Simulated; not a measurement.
# C5H10S at 2 levels of theory: results, times and hardware

C5H10S (SMILES CCC1(S)CC1) has 16 atoms, and is taken here as neutral and with spin multiplicity 1. A run at the r²SCAN-D4/def2-SVP level (138 basis functions) finished in 1.6 s, on 4 threads of an Arm Neoverse V2. Every run below took under ten seconds.

Neighbour distances: C–S 1.81 Å, C–C 1.50 to 1.53 Å, S–H 1.33 Å, C–H 1.08 to 1.09 Å. Single points, computed with an electronic-structure code. Hardware for each run: 4 threads of an Arm Neoverse V2.

| Method | Basis | Energy (hartree) | Wall time | Notes |
| --- | --- | --- | --- | --- |
| r²SCAN-D4 | def2-SVP (138 functions) | −594.29863 | 1.6 s | no search from other starts |
| HF | STO-3G (44 functions) | −586.00037 | 0.14 s |  |

No cost ratio is given, since the runs differ in settings.

The r²SCAN-D4/def2-SVP run was launched with `dft run input.yaml --threads 4 --pin off --max-ram 8700MiB --events-out events.jsonl --progress --plain --runs-dir runs`.

Each time is the wall time of a single run on a shared host, where other jobs can slow it. The program was a development build of December 2026, and later builds may differ in speed. Unless noted, its times include a search for a lower state from other starts. The results hold for the settings shown, and need not be converged.
